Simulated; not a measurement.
# How long does B3LYP take for AlNH4OCl2?

AlNH4OCl2 has 9 atoms, and is taken here as neutral and with spin multiplicity 1. A geometry optimisation at the B3LYP/6-31G* level (95 basis functions) finished in 31 s, on 2 threads of an Arm Neoverse V2. Every run below took under a minute.

Neighbour distances at the start: Al–Cl 2.10 to 2.11 Å, Al–N 1.87 Å, O–H 0.97 to 0.99 Å, N–H 1.01 to 1.02 Å. No bond of normal length joins AlNH2Cl2 and H2O, which come within 2.26 Å. Geometry optimisation, run with an electronic-structure code. Settings: 6-31G* (95 functions). B3LYP took 31 s on 2 threads of an Arm Neoverse V2. Result: energy −1295.41372 hartree, dipole 4.88 D.

Neighbour distances at the start: Al–Cl 2.11 Å, Al–N 1.87 Å, O–H 0.98 to 1.00 Å, N–H 1.03 Å. No bond of normal length joins AlNH2Cl2 and H2O, which come within 2.26 Å. Geometry optimisation, computed with an electronic-structure code. Settings: def2-SVP (102 functions). BLYP-D4 took 14 s on 2 threads of an Intel Xeon Platinum 8488C (Sapphire Rapids). Result: energy −1294.92446 hartree, dipole 4.07 D.

The B3LYP/6-31G* run was launched with `dft run input.yaml --threads 2 --pin off --max-ram 3072MiB --backend cpu --events-out ev --progress --plain --runs-dir out`.

Times are wall-clock times, each measured once on a shared host, where other jobs can slow it. The program was a development build of December 2026, and later builds may differ in speed. Unless noted, its times include a search for a lower state from other starts. Results belong to these settings; their convergence is not shown here.
